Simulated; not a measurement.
Timings for SnSiNH4Br: HF and r²SCAN

SnSiNH4Br (SMILES N[Si](Br)=[SnH2]) has 8 atoms, and is taken here as neutral and with spin multiplicity 1. A run at the r²SCAN-D4/def2-SVP level (110 basis functions) took 3.0 s, on 2 threads of an Arm Neoverse V1. Every run below took under ten seconds.

Neighbour distances include: Sn–Si 2.59 Å, Si–Br 2.25 Å, Si–N 1.69 Å, Sn–H 1.83 to 1.84 Å. Single points, computed with an electronic-structure code. Each run used 2 threads of an Arm Neoverse V1.

Method     Basis                     Energy (hartree)  Wall time  Notes
r²SCAN-D4  def2-SVP (110 functions)  −3134.70968       3.0 s      no search from other starts; core potential
HF         STO-3G (63 functions)     −8849.61365       1.1 s

No ratio is drawn from the two times, since the runs differ in settings.

The r²SCAN-D4/def2-SVP run was launched with:
    dft run input.yaml --threads 2 --pin off --max-ram 4350MiB --events-out events.jsonl --progress --plain --runs-dir runs

Each time is the wall time of a single run on a shared host, where other jobs can slow it. The times of the program are those of a development build of December 2026. Unless noted, its times include a search for a lower state from other starts. The results hold for the settings shown, and need not be converged.
